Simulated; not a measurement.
# Timings for C6H10Si: r²SCAN, CCSD(T) and more

C6H10Si (SMILES C=C=C1CC[SiH]1C) has 17 atoms, and is taken here as neutral and with spin multiplicity 1. A run at the CCSD(T)/def2-SVP level (152 basis functions) took 26 s, on 4 threads of an Arm Neoverse V2. Every run below took under a minute.

Neighbour distances: Si–C 1.87 to 1.90 Å, C–C 1.31 to 1.56 Å, Si–H 1.50 Å, C–H 1.10 Å. Single points, computed with an electronic-structure code. Each one ran with 4 threads of an Arm Neoverse V2.
- MP2 (def2-TZVPP, 368 functions; 11 frozen orbitals): 9.6 s; energy −523.09454 hartree, correlation energy −1.10400 hartree
- CCSD(T) (def2-SVP, 152 functions; 11 frozen orbitals): 26 s; energy −522.64802 hartree, correlation energy −1.01652 hartree

No ratio is drawn from the two times, since the runs differ in settings.

Another geometry was used too. Neighbour distances: Si–C 1.90 to 1.92 Å, C–C 1.29 to 1.54 Å, Si–H 1.47 Å, C–H 1.08 to 1.09 Å. Single point, computed with an electronic-structure code. Settings: def2-SVP (152 functions); no search from other starts. r²SCAN-D4 took 1.7 s on 4 threads of an Arm Neoverse V2. Result: energy −523.64692 hartree.

The CCSD(T)/def2-SVP run was launched with `dft run input.yaml --threads 4 --pin off --max-ram 7830MiB --events-out events.jsonl --progress --plain --runs-dir runs`.

Each time is the wall time of a single run on a host shared with other jobs, which makes it rough. The program was a development build of December 2026, and later builds may differ in speed. Unless noted, its times include a search for a lower state from other starts. The results hold for the settings shown, and need not be converged.
